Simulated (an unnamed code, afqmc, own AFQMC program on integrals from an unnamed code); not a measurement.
# HfGe: results and run times by method

HfGe has 2 atoms, and is taken here as neutral and with spin multiplicity 3, which need not be its ground state. A run at the CCSDT(Q)/def2-SVP level (64 basis functions) finished in 67 s in the unnamed code, on 1 thread of an Intel Xeon 6975P-C (Granite Rapids).

Neighbour distances: Hf–Ge 2.46 Å. The geometry need not be a minimum. Single points, computed with the unnamed code. Settings: unrestricted; core potential.

| Method | Basis | Energy (hartree) | Correlation energy (hartree) | Wall time | Hardware | Notes |
| --- | --- | --- | --- | --- | --- | --- |
| PBE | def2-SVP (64 functions) | −2124.31473 | – | 18 s | 1 thread, Intel Xeon 6975P-C (Granite Rapids) |  |
| r²SCAN | def2-SVP (64 functions) | −2124.61034 | – | 34 s | 1 thread, Intel Xeon 6975P-C (Granite Rapids) |  |
| HF | def2-SVP (64 functions) | −2122.44929 | – | 13 s | 1 thread, Intel Xeon 6975P-C (Granite Rapids) |  |
| B3LYP | def2-SVP (64 functions) | −2124.66488 | – | 16 s | 1 thread, Intel Xeon 6975P-C (Granite Rapids) |  |
| PBE0 | def2-SVP (64 functions) | −2124.32202 | – | 4.5 s | 1 thread, Intel Xeon 6975P-C (Granite Rapids) |  |
| ωB97M-V | def2-SVP (64 functions) | −2124.39728 | – | 26 s | 1 thread, Intel Xeon 6975P-C (Granite Rapids) |  |
| B2PLYP | def2-SVP (64 functions) | −2124.00237 | – | 23 s | 1 thread, Intel Xeon 6975P-C (Granite Rapids) | 18 frozen orbitals |
| RPA@PBE | def2-SVP (64 functions) | −2122.67622 | −0.28492 | 19 s | 1 thread, Intel Xeon 6975P-C (Granite Rapids) | 18 frozen orbitals |
| RPA@PBE | def2-TZVPP (104 functions) | −2123.00212 | −0.33923 | 25 s | 1 × NVIDIA H100 + 2 threads, AMD EPYC 7R13 (Zen 3) | 18 frozen orbitals |

No ratio to PBE/def2-SVP is drawn for the higher levels, because of different hardware or settings or searches for a lower state. ⟨S²⟩ of the unrestricted determinant reaches 3.20, against 2.00 for a pure spin state. A busy host probably lengthened the run of RPA@PBE/def2-TZVPP.

Another geometry was used too. Neighbour distances: Hf–Ge 1.99 Å. The geometry need not be a minimum. Single point, run with afqmc (an in-house AFQMC program). Settings: def2-SVP (64 functions); unrestricted; 8 correlated electrons; integrals made beforehand. AFQMC/HF (phaseless, with the HF trial state; statistical error 2.44 millihartree) result: energy −2122.48047 hartree.

The geometry is the same as just above. Single points, computed with the unnamed code. Settings: def2-SVP (64 functions); unrestricted; core potential. Each run used 1 thread of an Intel Xeon 6975P-C (Granite Rapids).

| Method | Energy (hartree) | Correlation energy (hartree) | Wall time | Notes |
| --- | --- | --- | --- | --- |
| PBE | −2124.21415 | – | 13 s |  |
| CCSDT(Q) | −2122.49145 | −0.17207 | 67 s | 18 frozen orbitals |

No cost ratio is given, because of searches for a lower state. ⟨S²⟩ of the unrestricted determinant reaches 2.21, against 2.00 for a pure spin state. The T1 diagnostic reaches 0.067, so coupled cluster is less dependable here than usual.

The CCSDT(Q)/def2-SVP run was launched with `dft run in.yaml --threads 1 --pin off --events-out ev --progress --plain --max-ram 1382MiB`.

Each time is the wall time of a single run on a host shared with other jobs, which makes it rough. Other jobs may have used the GPU too. The times of the unnamed code are those of a development build of December 2026. Unless noted, its times include a search for a lower state from other starts. Results belong to these settings; their convergence is not shown here.
